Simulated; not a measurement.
# ReOF4: results and run times by method

ReOF4 has 6 atoms, and is taken here as neutral and with spin multiplicity 2. A run at the PBE0-D4/def2-TZVPD level (243 basis functions) needed 9.5 s, on 4 threads of an Arm Neoverse V2, building on an earlier run. Every run below took under a minute.

Neighbour distances: Re–F 1.93 Å, Re–O 1.67 Å. Single points, computed with an electronic-structure code. Settings: def2-TZVPD (243 functions); unrestricted; no search from other starts; core potential; started from an earlier run. Hardware for each run: 4 threads of an Arm Neoverse V2.
- PBE-D4: 4.6 s; energy −552.90495 hartree
- r²SCAN-D4: 10 s; energy −553.13777 hartree
- PBE0-D4: 9.5 s; energy −552.79216 hartree

No ratio to PBE-D4 is drawn for r²SCAN-D4 or PBE0-D4, because of a start from an earlier run.

The PBE0-D4 run was launched with `dft run in.yaml --threads 4 --pin off --events-out ev --progress --plain --max-ram 3916MiB`.

Each time is the wall time of a single run on a shared host, where other jobs can slow it. The program was a development build of December 2026, and later builds may differ in speed. The results hold for the settings shown, and need not be converged.
